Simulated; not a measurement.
# What PBE and HSE06 cost for Al32SbN31

The system is a supercell of composition Al32SbN31 with a charge of +1 per cell. A run at the HSE06 level (64 atoms, 1×1×1 shifted k mesh) needed 3.9 min, on 7 threads of an Arm Neoverse V2. Every run below took under five minutes.

Cell: 64 atoms, edges of 8.755 Å, angles of 90°, 10.49 Å³ per atom. Single points with forces, populations and analysis of states, run with an electronic-structure code. Settings: a 1×1×1 shifted k mesh; spin-polarised; symmetry off.

| Method | Basis | Gap (eV) | Largest force (eV/Å) | Net moment (μB) | Wall time | Hardware |
| --- | --- | --- | --- | --- | --- | --- |
| PBE | PAW, 420 eV | 0.25 | 0.020 | 1.00 | 6.9 s | 1 × NVIDIA H100 + 2 threads, AMD EPYC 7R13 (Zen 3) |
| r²SCAN | PAW, 500 eV | 0.52 | 0.170 | 1.00 | 13 s | 1 × NVIDIA H100 + 2 threads, AMD EPYC 7R13 (Zen 3) |
| HSE06 | PAW, 420 eV | 1.06 | 0.144 | 1.00 | 3.9 min | 7 threads, Arm Neoverse V2 |

No ratio to PBE is drawn for r²SCAN or HSE06, since the runs differ in hardware or settings. The gap is 0.81 eV wider with HSE06 than with PBE.

The HSE06 run was launched with `dft run in.yaml --threads 7 --pin off --max-ram 13300MiB --runs-dir r --events-out ev --progress --plain`.

Each time is the wall time of a single run on a host shared with other jobs, which makes it rough. Other jobs may have used the GPU too. The times of the program are those of a development build of December 2026. With spin, its times can include a search for a lower state. Gaps lie between the cell's highest filled and lowest empty level on the k mesh. The 1×1×1 mesh is coarse, and a denser one would cost more. The results hold for the settings shown, and need not be converged.
